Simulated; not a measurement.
Li4H3F: results and run times by method

The system is a periodic cell of composition Li4H3F. A run at the r²SCAN level (64 atoms, 1×1×1 shifted k mesh) needed 11 s, on 7 threads of an Arm Neoverse V2.

Starting cell: 64 atoms, space group P1, edges of 7.974 Å, angles of 90°, 7.92 Å³ per atom. Relaxation of the atoms and part of the cell, computed with an electronic-structure code. Further output: populations. Settings: plane waves to 420 eV with PAW; a 1×1×1 shifted k mesh; no spin polarisation; symmetry off. PBEsol took 12 s on 7 threads of an Arm Neoverse V2. Result: relaxed volume 7.99 Å³/atom, gap 4.82 eV.

Another cell: 64 atoms, space group P1, edges of 7.996 Å, angles of 90°, 7.99 Å³ per atom. Single point with forces, populations and analysis of states, computed with an electronic-structure code. Settings: plane waves to 500 eV with PAW; a 1×1×1 shifted k mesh; no spin polarisation; symmetry off. r²SCAN took 11 s on 7 threads of an Arm Neoverse V2. Result: gap 5.67 eV, largest force 0.025 eV/Å.

The r²SCAN run was launched with:
    dft run in.yaml --threads 7 --pin off --max-ram 13300MiB --runs-dir r --events-out ev --progress --plain

Each time is the wall time of a single run on a host shared with other jobs, which makes it rough. The program was a development build of December 2026, and later builds may differ in speed. Gaps are read on the k mesh, which can miss the band edges. The 1×1×1 mesh is coarse, and a denser one would cost more. Results belong to these settings; their convergence is not shown here.
